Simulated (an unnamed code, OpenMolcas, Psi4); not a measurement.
SnH3OF at 17 levels of theory: results, times and hardware

SnH3OF (SMILES [OH][SnH2][F]) has 6 atoms, and is taken here as neutral and with spin multiplicity 3, which need not be its ground state. A run at the CCSD(T)/def2-SVPD level (102 basis functions) finished in 4.9 min in the unnamed code, on 1 thread of an Arm Neoverse V1.

Neighbour distances: Sn–F 1.92 Å, Sn–O 1.95 Å, Sn–H 1.69 to 1.70 Å, O–H 0.96 Å. Single points, computed with the unnamed code. Settings: def2-SVPD (102 functions); unrestricted; core potential. Each run used 1 thread of an Arm Neoverse V1.

Method   Energy (hartree)  Correlation energy (hartree)  Wall time  Notes
BLYP     −390.78384        –                             20 s
SVWN5    −389.33513        –                             13 s
r²SCAN   −390.84516        –                             51 s
HF       −389.07579        –                             27 s
B3LYP    −390.91797        –                             33 s
HSE06    −390.65695        –                             40 s
ωB97M-V  −390.72168        –                             2.7 min
B2PLYP   −390.42271        –                             37 s       6 frozen orbitals
MP2      −389.56218        −0.48639                      29 s       6 frozen orbitals
RPA@PBE  −389.83414        −0.88332                      35 s       6 frozen orbitals
CCSD(T)  −389.60812        −0.53233                      4.9 min    6 frozen orbitals

No ratio to BLYP is drawn for the higher levels, because of different settings or searches for a lower state. MP2 gives 91 % of the correlation energy of CCSD(T).

The geometry is the same as above. Single points, computed with Psi4 1.11. Settings: def2-SVPD (102 functions); unrestricted; core potential.

Method      Energy (hartree)  Correlation energy (hartree)  Dipole (D)  Notes
revPBE      −390.84440        –                             1.99
TPSS        −390.78392        –                             2.04
HF          −389.02576        –                             2.68
HSE06       −390.68172        –                             2.36        also forces
DSD-PBEP86  −390.07090        –                             –           6 frozen orbitals; density fitting for correlation
MP2         −389.55420        −0.52844                      –           6 frozen orbitals
MP3         −389.55372        −0.52796                      –           6 frozen orbitals

The geometry is the same as above. Single points, computed with OpenMolcas 26.06. Settings: def2-SVPD (102 functions); unrestricted; core potential. Hardware for each run: 1 thread of an Intel Xeon Platinum 8259CL (Cascade Lake).

Method  Energy (hartree)  Dipole (D)
PBE     −390.67790        2.03
r²SCAN  −390.84511        2.05
HF      −389.07579        2.96
PBE0    −390.66548        2.37

The CCSD(T) run was launched with:
    dft run molecule.yaml --threads 1 --pin off --max-ram 3480MiB --events-out events.jsonl --progress --plain --runs-dir runs

Times are wall-clock times, each measured once on a shared host, where other jobs can slow it. The times of the unnamed code are those of a development build of December 2026. Unless noted, its times include a search for a lower state from other starts. Results belong to these settings; their convergence is not shown here.
